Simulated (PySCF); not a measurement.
# Timings for C3H15N3OSi3: ωB97X-D and PBE0

C3H15N3OSi3 (SMILES CC(C)O[SiH]1N[SiH2]N[SiH2]N1) has 25 atoms, and is taken here as neutral and with spin multiplicity 1. An NMR calculation at the PBE0/pcSseg-1 level (266 basis functions) needed 2.4 min in PySCF, on 1 thread of an Arm Neoverse N1. Every run below took under five minutes.

Neighbour distances include: Si–O 1.66 Å, Si–N 1.73 to 1.74 Å, C–O 1.42 Å, C–C 1.52 Å. NMR calculations, computed with PySCF 2.14.0 (with in-house routines). Settings: pcSseg-1 (266 functions); density fitting. Each run used 1 thread of an Arm Neoverse N1.
- PBE0 (also field gradients): 2.4 min; mean C shielding 143.8 ppm, mean H shielding 28.68 ppm, HOMO–LUMO gap 7.84 eV
- ωB97X-D: 3.1 min; mean C shielding 144.0 ppm, mean H shielding 28.85 ppm, HOMO–LUMO gap 11.54 eV

No cost ratio is given, since the runs differ in settings.

Times are wall-clock times, each measured once on a host shared with other jobs, which makes it rough. Results belong to these settings; their convergence is not shown here.
